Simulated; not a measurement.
CH7N2Si at 11 levels of theory: results, times and hardware

CH7N2Si (SMILES C[Si](N)N) has 11 atoms, and is taken here as neutral and with spin multiplicity 2. A run at the CCSD(T)/def2-TZVPP level (233 basis functions) took 16 min, on 4 threads of an Arm Neoverse V2.

Neighbour distances: Si–N 1.72 to 1.73 Å, Si–C 1.88 Å, N–H 1.00 to 1.01 Å, C–H 1.09 to 1.10 Å. Single points, run with an electronic-structure code. Settings: unrestricted. Hardware for each run: 4 threads of an Arm Neoverse V2.

Method     Basis                       Energy (hartree)  Correlation energy (hartree)  Dipole (D)  Wall time  Notes
BLYP-D4    def2-TZVPP (233 functions)  −441.36648        –                             –           2.5 s
revPBE-D4  def2-TZVPP (233 functions)  −441.33151        –                             –           2.9 s
B97M-V     def2-TZVPP (233 functions)  −441.32222        –                             –           11 s
r²SCAN-D4  def2-TZVPP (233 functions)  −441.30818        –                             0.78        6.5 s      also forces
BHLYP-D4   def2-TZVPP (233 functions)  −441.33521        –                             –           4.6 s
HSE06-D4   def2-TZVPP (233 functions)  −441.10787        –                             –           4.2 s
PBE0-D4    def2-TZVPP (233 functions)  −441.12332        –                             –           4.1 s
PBE-QIDH   def2-TZVPP (233 functions)  −441.01155        –                             –           6.5 s      8 frozen orbitals
MP2        def2-QZVPP (451 functions)  −440.66790        −0.76264                      –           22 s       8 frozen orbitals
RPA@PBE    def2-TZVPP (233 functions)  −441.02881        −1.18732                      –           7.0 s      8 frozen orbitals
CCSD(T)    def2-TZVPP (233 functions)  −440.66602        −0.77820                      –           16 min     8 frozen orbitals

No ratio to BLYP-D4/def2-TZVPP is drawn for the higher levels, because of different settings or searches for a lower state.

The CCSD(T)/def2-TZVPP run was launched with:
    dft run in.yaml --threads 4 --pin off --events-out ev --progress --plain --max-ram 10444MiB

Each time is the wall time of a single run on a host shared with other jobs, which makes it rough. The times of the program are those of a development build of December 2026. Unless noted, its times include a search for a lower state from other starts. Results belong to these settings; their convergence is not shown here.
